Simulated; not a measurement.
# How long does PBE0 take for C2H3Ge?

C2H3Ge (SMILES [C+]#[C][GeH3]) has 6 atoms, and is taken here with a charge of +1 and with spin multiplicity 1. A geometry optimisation at the PBE0-D4/def2-TZVP level (128 basis functions) needed 57 s, on 2 threads of an Intel Xeon 6975P-C (Granite Rapids). Every run below took under a minute.

Neighbour distances at the start: Ge–C 2.06 Å, C–C 1.18 Å, Ge–H 1.50 to 1.53 Å. Geometry optimisations, run with an electronic-structure code. Settings: def2-TZVP (128 functions).
- HF: 51 s on 2 threads of an AMD EPYC 7B13 (Zen 3); energy −2152.31467 hartree
- PBE0-D4: 57 s on 2 threads of an Intel Xeon 6975P-C (Granite Rapids); energy −2154.28992 hartree

No ratio is drawn from the two times, since the runs differ in hardware and settings.

The PBE0-D4 run was launched with `dft run in.yaml --threads 2 --pin off --events-out ev --progress --plain --max-ram 4352MiB`.

Each time is the wall time of a single run on a host shared with other jobs, which makes it rough. The times of the program are those of a development build of December 2026. Unless noted, its times include a search for a lower state from other starts. The results hold for the settings shown, and need not be converged.
